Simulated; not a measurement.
The cost of calculations on CH5GeSi

CH5GeSi (SMILES [CH3][GeH]=[SiH]) has 8 atoms, and is taken here as neutral and with spin multiplicity 2. A run at the r²SCAN-D4/def2-SVP level (89 basis functions) took 4.2 s, on 2 threads of an Arm Neoverse V1.

Neighbour distances include: Ge–Si 2.40 Å, Ge–C 2.05 Å, Ge–H 1.69 Å, Si–H 1.50 Å. Single points, run with an electronic-structure code. Settings: unrestricted. Hardware for each run: 2 threads of an Arm Neoverse V1.

Method     Basis                    Energy (hartree)  Wall time  Notes
r²SCAN-D4  def2-SVP (89 functions)  −2407.05081       4.2 s      no search from other starts
HF         STO-3G (37 functions)    −2377.51249       0.48 s

No ratio is drawn from the two times, since the runs differ in settings.

The r²SCAN-D4/def2-SVP run was launched with:
    dft run input.yaml --threads 2 --pin off --max-ram 4350MiB --events-out events.jsonl --progress --plain --runs-dir runs

Times are wall-clock times, each measured once on a host shared with other jobs, which makes it rough. The program was a development build of December 2026, and later builds may differ in speed. Unless noted, its times include a search for a lower state from other starts. The results hold for the settings shown, and need not be converged.
